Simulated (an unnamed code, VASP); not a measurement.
# What r²SCAN cost for CH10O6

The system is a disordered cell of composition CH10O6. A relaxation of the atoms at the r²SCAN-D3(BJ) level (17 atoms, 1×1×1 k mesh) took 1.8 min in the unnamed code, on 1 thread of an Arm Neoverse V1.

Starting cell: 17 atoms, edges of 5.481 Å, angles of 90°, 9.69 Å³ per atom. Relaxation of the atoms, computed with the unnamed code. Settings: plane waves to 500 eV with PAW; a 1×1×1 k mesh; no spin polarisation. r²SCAN-D3(BJ) took 1.8 min on 1 thread of an Arm Neoverse V1. Result: gap 6.14 eV.

Cell: 17 atoms, edges of 5.481 Å, angles of 90°, 9.69 Å³ per atom. Its atoms' positions may differ from those above. Single point with forces and stress, run with VASP 6.6.1. Settings: plane waves to 1000 eV with PAW (C_h, H_h, O_h); a 1×1×1 k mesh; no spin polarisation; PBE-D3(BJ). Result: pressure 0.9 GPa, largest force 0.248 eV/Å.

The r²SCAN-D3(BJ) run was launched with `dft run input.yaml --threads 1 --pin off --max-ram 3072MiB --backend cpu --events-out ev --progress --plain --runs-dir out`.

Times are wall-clock times, each measured once on a host shared with other jobs, which makes it rough. The times of the unnamed code are those of a development build of December 2026. Gaps lie between the cell's highest filled and lowest empty level on the k mesh. The 1×1×1 mesh is coarse, and a denser one would cost more. Results belong to these settings; their convergence is not shown here.
